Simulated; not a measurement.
# Timings for Ge19PH28: PBE, MP2 and more

Ge19PH28 has 48 atoms, and is taken here with a charge of +1 and with spin multiplicity 1. A run at the MP2/def2-SVP level (766 basis functions) finished in 15 s, on one NVIDIA H100 GPU and 11 threads of an AMD EPYC 7R13 (Zen 3), building on an earlier run. Every run below took under a minute.

Neighbour distances: Ge–Ge 2.45 to 2.46 Å, Ge–P 2.37 to 2.38 Å, Ge–H 1.55 to 1.56 Å, P–H 1.43 Å. Single points, run with an electronic-structure code. Settings: no search from other starts. Each one ran with one NVIDIA H100 GPU and 11 threads of an AMD EPYC 7R13 (Zen 3).

| Method | Basis | Energy (hartree) | Correlation energy (hartree) | HOMO–LUMO gap (eV) | Wall time | Notes |
| --- | --- | --- | --- | --- | --- | --- |
| PBE-D4 | def2-TZVP (1117 functions) | −39815.43904 | – | 3.66 | 9.0 s | density fitting; started from an earlier run; also forces |
| r²SCAN-D4 | def2-TZVP (1117 functions) | −39821.36930 | – | 4.03 | 8.0 s | density fitting; started from an earlier run |
| HF | cc-pVTZ (1243 functions) | −39789.93235 | – | – | 12 s | density fitting |
| B3LYP-D4 | 6-31G (582 functions) | −39815.74894 | – | 4.90 | 6.0 s | density fitting |
| PBE0-D4 | def2-TZVP (1117 functions) | −39816.52239 | – | 5.24 | 13 s | density fitting; started from an earlier run |
| MP2 | def2-SVP (766 functions) | −39788.57671 | −4.51481 | – | 15 s | 176 frozen orbitals; started from an earlier run |

No ratio to PBE-D4/def2-TZVP is drawn for the higher levels, since the runs differ in settings.

The MP2/def2-SVP run was launched with `dft run in.yaml --threads 11 --pin off --events-out ev --progress --plain --max-ram 174080MiB --backend cuda --devices 0, --max-vram 75GiB`.

Each time is the wall time of a single run on a shared host, where other jobs can slow it. The program was a development build of December 2026, and later builds may differ in speed. Results belong to these settings; their convergence is not shown here.
